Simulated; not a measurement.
# How long does HSE06 take for HfSiO4?

The system is a periodic cell of composition HfSiO4. A run at the HSE06 level (12 atoms, 4×4×4 k mesh) needed 1.8 min, on one NVIDIA H100 GPU and 2 threads of an AMD EPYC 7R13 (Zen 3). Every run below took under five minutes.

Cell: 12 atoms, space group P-1, edges of 5.254, 4.653 and 5.384 Å, angles of 79.2°, 103.1° and 85.4°, 10.40 Å³ per atom. Single points with forces, stress and bands on a path, computed with an electronic-structure code. Settings: no spin polarisation. Hardware for each run: one NVIDIA H100 GPU and 2 threads of an AMD EPYC 7R13 (Zen 3).

| Method | Basis | k mesh | Gap (eV) | Pressure (GPa) | Largest force (eV/Å) | Wall time | Notes |
| --- | --- | --- | --- | --- | --- | --- | --- |
| PBE | PAW, 420 eV | 6×6×6 | 4.67 | 6.6 | 0.265 | 21 s |  |
| r²SCAN | PAW, 500 eV | 6×6×6 | 5.21 | 0.0 | 0.005 | 25 s | also fields on a grid |
| HSE06 | PAW, 420 eV | 4×4×4 | 6.42 | −0.4 | 0.125 | 1.8 min |  |
| PBE0 | PAW, 420 eV | 4×4×4 | 7.19 | −0.4 | 0.126 | 89 s | also fields on a grid |

No ratio to PBE is drawn for r²SCAN, HSE06 or PBE0, since the runs differ in settings.

Starting cell: 12 atoms, space group P-1, edges of 5.290, 4.702 and 5.437 Å, angles of 79.1°, 103.1° and 85.4°, 10.69 Å³ per atom. Relaxation of cell and atoms, computed with an electronic-structure code. Settings: plane waves to 500 eV with PAW; a 4×6×4 k mesh; no spin polarisation. r²SCAN took 26 s on one NVIDIA H100 GPU and 2 threads of an AMD EPYC 7R13 (Zen 3). Result: relaxed volume 10.40 Å³/atom, gap 5.21 eV.

Times are wall-clock times, each measured once on a shared host, where other jobs can slow it. Other jobs may have used the GPU too. The times of the program are those of a development build of December 2026. Gaps are read on the k mesh, which can miss the band edges. The results hold for the settings shown, and need not be converged.
